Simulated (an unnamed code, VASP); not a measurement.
How long does r²SCAN50 take for Mn2ZnAs2?

The system is a crystal of composition Mn2ZnAs2. A run at the r²SCAN50 level (5 atoms, 6×6×4 k mesh) took 6.0 min in the unnamed code, on 4 threads of an Arm Neoverse V2.

Cell: 5 atoms, space group P-3m1, edges of 4.056, 4.056 and 6.711 Å, angles of 90°, 90° and 120°, 19.13 Å³ per atom. Single points with forces, stress, populations and fields on a grid, computed with the unnamed code. Settings: a 6×6×4 k mesh; spin-polarised. Each one ran with 4 threads of an Arm Neoverse V2.

Method    Basis        Gap (eV)  Pressure (GPa)  Largest force (eV/Å)  Wall time  Notes
PBE       PAW, 420 eV  none      −3.0            0.010                 4.3 s      started from an earlier run
r²SCAN50  PAW, 500 eV  1.89      5.0             1.404                 6.0 min    also DOS

No ratio is drawn from the two times, since the runs differ in settings.

Another cell: 5 atoms, space group P-3m1, edges of 4.099, 4.099 and 6.572 Å, angles of 90°, 90° and 120°, 19.13 Å³ per atom. Single points with forces, stress and populations, computed with VASP 6.6.1. Settings: plane waves to 520 eV with PAW (As, Mn_pv, Zn); a 9×9×5 k mesh; spin-polarised.

Method  Gap (eV)  Pressure (GPa)  Largest force (eV/Å)  Net moment (μB)  Notes
PBE     none      −3.5            0.028                 6.51
r²SCAN  none      0.5             0.969                 0.00             also field gradients

The r²SCAN50 run was launched with:
    dft run input.yaml --threads 4 --pin off --max-ram 8192MiB --backend cpu --events-out ev --progress --plain --runs-dir out

Times are wall-clock times, each measured once on a host shared with other jobs, which makes it rough. The unnamed code was a development build of December 2026, and later builds may differ in speed. With spin, its times can include a search for a lower state. Gaps are read on the k mesh, which can miss the band edges. The results hold for the settings shown, and need not be converged.
